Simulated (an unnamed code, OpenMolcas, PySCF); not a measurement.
# Timings for BGeH3Cl2: PBE, CCSD(T) and more

BGeH3Cl2 (SMILES Cl[B](Cl)[GeH3]) has 7 atoms, and is taken here as neutral and with spin multiplicity 3, which need not be its ground state. A run at the CCSD(T)/cc-pVDZ level (92 basis functions) finished in 1.9 min in the unnamed code, on 1 thread of an Arm Neoverse V1.

Neighbour distances: B–Ge 2.07 Å, B–Cl 1.74 Å, Ge–H 1.54 Å. Single points, run with the unnamed code. Settings: cc-pVDZ (92 functions); unrestricted. Each one ran with 1 thread of an Arm Neoverse V1.

| Method | Energy (hartree) | Correlation energy (hartree) | Wall time | Notes |
| --- | --- | --- | --- | --- |
| BLYP | −3023.97265 | – | 20 s |  |
| PBE | −3023.21672 | – | 20 s |  |
| r²SCAN | −3023.86998 | – | 55 s |  |
| HF | −3020.68853 | – | 7.8 s |  |
| HSE06 | −3023.33644 | – | 25 s |  |
| PBE0 | −3023.35305 | – | 26 s |  |
| ωB97M-V | −3023.75856 | – | 3.4 min |  |
| PBE-QIDH | −3022.75042 | – | 28 s | 20 frozen orbitals |
| MP2 | −3021.14894 | −0.46042 | 8.1 s | 20 frozen orbitals |
| RPA@PBE | −3021.44846 | −0.81423 | 30 s | 20 frozen orbitals |
| CCSD(T) | −3021.21676 | −0.52824 | 1.9 min | 20 frozen orbitals |

No ratio to PBE is drawn for the higher levels, because of different settings or searches for a lower state. MP2 gives 87 % of the correlation energy of CCSD(T).

The geometry is the same as above. Single points, run with PySCF 2.14.0. Settings: cc-pVDZ (92 functions); unrestricted. Hardware for each run: 1 thread of an Arm Neoverse V1.

| Method | Energy (hartree) | Correlation energy (hartree) | Dipole (D) | Notes |
| --- | --- | --- | --- | --- |
| PBE | −3023.21672 | – | 1.53 |  |
| r²SCAN | −3023.86997 | – | 1.94 |  |
| PBE0 | −3023.35305 | – | 2.05 |  |
| CCSD(T) | −3021.21676 | −0.52824 | – | 20 frozen orbitals |

The geometry is the same as above. Single points, run with OpenMolcas 26.06. Settings: cc-pVDZ (92 functions). Each run used 1 thread of an AMD EPYC 7R43 (Zen 3).

| Method | Energy (hartree) | Dipole (D) | Notes |
| --- | --- | --- | --- |
| PBE | −3023.21671 | 1.53 | unrestricted |
| r²SCAN | −3023.86985 | 1.94 | unrestricted |
| HF | −3020.68853 | 3.47 | unrestricted |
| B3LYP | −3024.02628 | 1.81 | unrestricted |
| CCSD(T) | −3021.21679 | – | 20 frozen orbitals; restricted open-shell |

No ratio to PBE is drawn for r²SCAN, B3LYP or CCSD(T), because of different settings or possibly different loads on the hosts.

The CCSD(T) (unnamed code) run was launched with `dft run run.yaml --threads 1 --pin off --max-ram 3480MiB --events-out events.jsonl --progress --plain --runs-dir runs`.

Times are wall-clock times, each measured once on a host shared with other jobs, which makes it rough. The times of the unnamed code are those of a development build of December 2026. Unless noted, its times include a search for a lower state from other starts. The results hold for the settings shown, and need not be converged.
